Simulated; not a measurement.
# MnGe2 at 2 levels of theory: results, times and hardware

The system is a crystal of composition MnGe2. A relaxation of cell and atoms at the r²SCAN level (6 atoms, 10×10×10 k mesh) took 4.7 min, on 1 thread of a virtual AMD Turin (Zen 5). Every run below took under five minutes.

Starting cell: 6 atoms, space group I4/mcm, edges of 4.921 Å, angles of 105°, 105° and 118.9°, 14.97 Å³ per atom. Relaxations of cell and atoms, run with an electronic-structure code. Further output: populations. Settings: a 10×10×10 k mesh; spin-polarised.
- PBE (plane waves to 420 eV with PAW): 3.3 min on 1 thread of an Intel Xeon Platinum 8488C (Sapphire Rapids); relaxed volume 14.82 Å³/atom, no gap, net moment 3.18 μB
- r²SCAN (plane waves to 500 eV with PAW): 4.7 min on 1 thread of a virtual AMD Turin (Zen 5); relaxed volume 14.97 Å³/atom, no gap, net moment 4.29 μB

No cost ratio is given, since the runs differ in hardware and settings.

The r²SCAN run was launched with `dft run input.yaml --threads 1 --pin off --max-ram 3072MiB --backend cpu --events-out ev --progress --plain --runs-dir out`.

Each time is the wall time of a single run on a host shared with other jobs, which makes it rough. The times of the program are those of a development build of December 2026. With spin, its times can include a search for a lower state. Some runs may not have reached the lowest state. The results hold for the settings shown, and need not be converged.
